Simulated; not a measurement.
# Timings for CHClF2Si: r²SCAN, MP2 and more

CHClF2Si (SMILES F[Si](F)=CCl) has 6 atoms, and is taken here as neutral and with spin multiplicity 1. A run at the MP2/def2-TZVPP level (191 basis functions) needed 4.5 s, on 1 thread of an Arm Neoverse V2. Every run below took under a minute.

Neighbour distances: C–Cl 1.73 Å, Si–F 1.60 Å, Si–C 1.69 Å, C–H 1.09 Å. Single points, run with an electronic-structure code. Each one ran with 1 thread of an Arm Neoverse V2.
- PBE0 (def2-TZVPD, 215 functions; also forces): 10 s; energy −987.76153 hartree, HOMO–LUMO gap 4.80 eV, dipole 1.21 D
- MP2 (def2-TZVPP, 191 functions; 13 frozen orbitals): 4.5 s; energy −986.89517 hartree, correlation energy −0.95685 hartree
- CCSD(T) (def2-SVP, 83 functions; 13 frozen orbitals): 4.5 s; energy −986.12793 hartree, correlation energy −0.76795 hartree

No ratio to PBE0/def2-TZVPD is drawn for MP2/def2-TZVPP or CCSD(T)/def2-SVP, since the runs differ in settings.

Another geometry was used too. Neighbour distances: C–Cl 1.76 Å, Si–F 1.58 to 1.59 Å, Si–C 1.76 Å, C–H 1.08 Å. Single point, run with an electronic-structure code. Settings: def2-SVP (83 functions); no search from other starts. r²SCAN-D4 took 2.0 s on 1 thread of an Arm Neoverse V2. Result: energy −987.53461 hartree.

The MP2/def2-TZVPP run was launched with `dft run input.yaml --threads 1 --pin off --max-ram 2610MiB --events-out events.jsonl --progress --plain --runs-dir runs`.

Each time is the wall time of a single run on a host shared with other jobs, which makes it rough. The times of the program are those of a development build of December 2026. Unless noted, its times include a search for a lower state from other starts. The results hold for the settings shown, and need not be converged.
